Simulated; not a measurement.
# The cost of calculations on C2H3BrCuF

C2H3BrCuF (SMILES [F][Cu-][CH+]CBr) has 8 atoms, and is taken here as neutral and with spin multiplicity 1. A run at the r²SCAN-D4/def2-SVP level (120 basis functions) took 3.3 s, on 2 threads of an Arm Neoverse V1.

Neighbour distances include: C–Br 1.96 Å, Cu–F 1.66 Å, Cu–C 1.82 Å, C–C 1.46 Å. Single points, run with an electronic-structure code. Each one ran with 2 threads of an Arm Neoverse V1.
- r²SCAN-D4 (def2-SVP, 120 functions; no search from other starts): 3.3 s; energy −4391.69322 hartree
- HF (STO-3G, 54 functions): 4.2 s; energy −4339.50806 hartree

No ratio is drawn from the two times, since the runs differ in settings.

The r²SCAN-D4/def2-SVP run was launched with `dft run input.yaml --threads 2 --pin off --max-ram 4350MiB --events-out events.jsonl --progress --plain --runs-dir runs`.

Each time is the wall time of a single run on a shared host, where other jobs can slow it. The times of the program are those of a development build of December 2026. Unless noted, its times include a search for a lower state from other starts. The results hold for the settings shown, and need not be converged.
